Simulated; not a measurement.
# What PBE and r²SCAN cost for CsBr2

The system is a periodic cell of composition CsBr2. A run at the r²SCAN level (6 atoms, 4×8×8 k mesh) took 4.3 min, on 1 thread of an Arm Neoverse V2. Every run below took under five minutes.

Cell: 6 atoms, edges of 9.800, 4.901 and 5.853 Å, angles of 90°, 46.85 Å³ per atom. Single points with forces, stress, bands on a path, DOS, Bader charges, populations and fields on a grid, run with an electronic-structure code. Settings: a 4×8×8 k mesh; no spin polarisation. Each run used 1 thread of an Arm Neoverse V2.
- PBE (plane waves to 420 eV with PAW): 2.8 min; no gap, pressure 0.0 GPa, largest force 0.002 eV/Å
- r²SCAN (plane waves to 500 eV with PAW): 4.3 min; no gap, pressure −0.4 GPa, largest force 0.018 eV/Å

No ratio is drawn from the two times, since the runs differ in settings.

The r²SCAN run was launched with `dft run input.yaml --threads 1 --pin off --max-ram 2560MiB --backend cpu --events-out ev --progress --plain --runs-dir out`.

Times are wall-clock times, each measured once on a host shared with other jobs, which makes it rough. The program was a development build of December 2026, and later builds may differ in speed. Results belong to these settings; their convergence is not shown here.
